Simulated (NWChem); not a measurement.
# The cost of calculations on C3H4NP

C3H4NP has 9 atoms, and is taken here as neutral and with spin multiplicity 1. A run at the CAM-B3LYP-D3(BJ)/3-21G level finished in 8.4 s in NWChem, on 1 thread of an Intel Xeon Platinum 8488C (Sapphire Rapids).

Neighbour distances: C–N 1.15 Å, C–C 1.20 to 1.37 Å, P–H 1.42 Å, C–H 1.07 Å. No bond of normal length joins PH3 and C3HN, which come within 1.93 Å. Single point, run with NWChem 7.3.0. Settings: 3-21G. CAM-B3LYP-D3(BJ) took 8.4 s on 1 thread of an Intel Xeon Platinum 8488C (Sapphire Rapids). Result: energy −509.91447 hartree.

Another geometry was used too. Neighbour distances: C–N 1.15 Å, C–C 1.20 to 1.37 Å, P–H 1.42 Å, C–H 1.07 Å. No bond of normal length joins PH3 and C3HN, which come within 2.35 Å. Single point, run with NWChem 7.3.0. Settings: STO-3G. ωB97X-D3 took 11 s on 1 thread of an Intel Xeon Platinum 8259CL (Cascade Lake). Result: energy −506.63143 hartree.

The CAM-B3LYP-D3(BJ)/3-21G run was launched with `nwchem sp.nw > sp.out`.

Times are wall-clock times, each measured once on a host shared with other jobs, which makes it rough. Results belong to these settings; their convergence is not shown here.
